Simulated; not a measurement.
# The cost of calculations on C4H4N2OS

C4H4N2OS (SMILES O=Cc1n[nH]cc1S) has 12 atoms, and is taken here as neutral and with spin multiplicity 1. A run at the CCSD(T)/def2-SVP level (136 basis functions) took 45 s, on 2 threads of an Arm Neoverse V1. Every run below took under a minute.

Neighbour distances include: C–S 1.75 Å, C–O 1.21 Å, N–N 1.31 Å, C–N 1.33 to 1.36 Å. Single points, computed with an electronic-structure code. Each one ran with 2 threads of an Arm Neoverse V1.

| Method | Basis | Energy (hartree) | Correlation energy (hartree) | Wall time | Notes |
| --- | --- | --- | --- | --- | --- |
| MP2 | def2-TZVPP (315 functions) | −736.62188 | −1.43325 | 17 s | 12 frozen orbitals |
| CCSD(T) | def2-SVP (136 functions) | −735.90162 | −1.23954 | 45 s | 12 frozen orbitals |

No ratio is drawn from the two times, since the runs differ in settings.

Another geometry was used too. Neighbour distances include: C–S 1.74 Å, C–O 1.21 Å, N–N 1.31 Å, C–N 1.33 to 1.36 Å. Single point, computed with an electronic-structure code. Settings: def2-SVP (136 functions); no search from other starts. r²SCAN-D4 took 3.3 s on 2 threads of an Arm Neoverse V1. Result: energy −737.13782 hartree, HOMO–LUMO gap 3.40 eV.

The CCSD(T)/def2-SVP run was launched with `dft run input.yaml --threads 2 --pin off --max-ram 5220MiB --events-out events.jsonl --progress --plain --runs-dir runs`.

Times are wall-clock times, each measured once on a host shared with other jobs, which makes it rough. The program was a development build of December 2026, and later builds may differ in speed. Unless noted, its times include a search for a lower state from other starts. Results belong to these settings; their convergence is not shown here.
